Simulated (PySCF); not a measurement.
The cost of calculations on C4H7FSe

C4H7FSe has 13 atoms, and is taken here as neutral and with spin multiplicity 1. A TDDFT calculation at the B3LYP/def2-SVPD level (200 basis functions) took 49 s in PySCF, on 1 thread of an Arm Neoverse N1. Every run below took under a minute.

Neighbour distances include: C–Se 1.93 Å, C–F 1.32 Å, C–C 1.29 to 1.47 Å, Se–H 1.67 Å. No bond of normal length joins C4H5FSe, H and H, which come within 1.39 Å. TDDFT calculation with polarisability, computed with PySCF 2.14.0 (with in-house routines). Settings: def2-SVPD (200 functions); density fitting. B3LYP (5 singlets and 2 triplets) took 49 s on 1 thread of an Arm Neoverse N1. Result: lowest singlet excitation 4.03 eV, HOMO–LUMO gap 5.12 eV.

The geometry is the same as above. NMR calculation with field gradients, run with PySCF 2.14.0 (with in-house routines). Settings: pcSseg-1 (161 functions); density fitting. PBE0 took 34 s on 1 thread of an Arm Neoverse N1. Result: mean C shielding 90.4 ppm, mean H shielding 24.98 ppm, HOMO–LUMO gap 5.71 eV.

Each time is the wall time of a single run on a host shared with other jobs, which makes it rough. Results belong to these settings; their convergence is not shown here.
